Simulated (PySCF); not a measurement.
# What ωB97X and PBE0 cost for AlBr4

AlBr4 (SMILES [Br][Al-]([Br])([Br])[Br]) has 5 atoms, and is taken here with a charge of −1 and with spin multiplicity 1. A TDDFT calculation at the PBE0/def2-SVPD level (188 basis functions) finished in 50 s in PySCF, on 1 thread of an Arm Neoverse V1. Every run below took under a minute.

Neighbour distances: Al–Br 2.32 Å. TDDFT calculation with polarisability and fields on a grid, computed with PySCF 2.14.0 (with in-house routines). Settings: def2-SVPD (188 functions); density fitting. PBE0 (6 singlets and 2 triplets) took 50 s on 1 thread of an Arm Neoverse V1. Result: lowest singlet excitation 5.96 eV, HOMO–LUMO gap 6.92 eV.

Another geometry was used too. Neighbour distances: Al–Br 2.32 to 2.33 Å. Single point, computed with PySCF 2.14.0 (with in-house routines). Settings: ma-def2-SVP (166 functions); density fitting. ωB97X-D3(BJ) took 11 s on 1 thread of an Arm Neoverse V2. Result: energy −10537.83383 hartree, HOMO–LUMO gap 10.13 eV.

Each time is the wall time of a single run on a host shared with other jobs, which makes it rough. The results hold for the settings shown, and need not be converged.
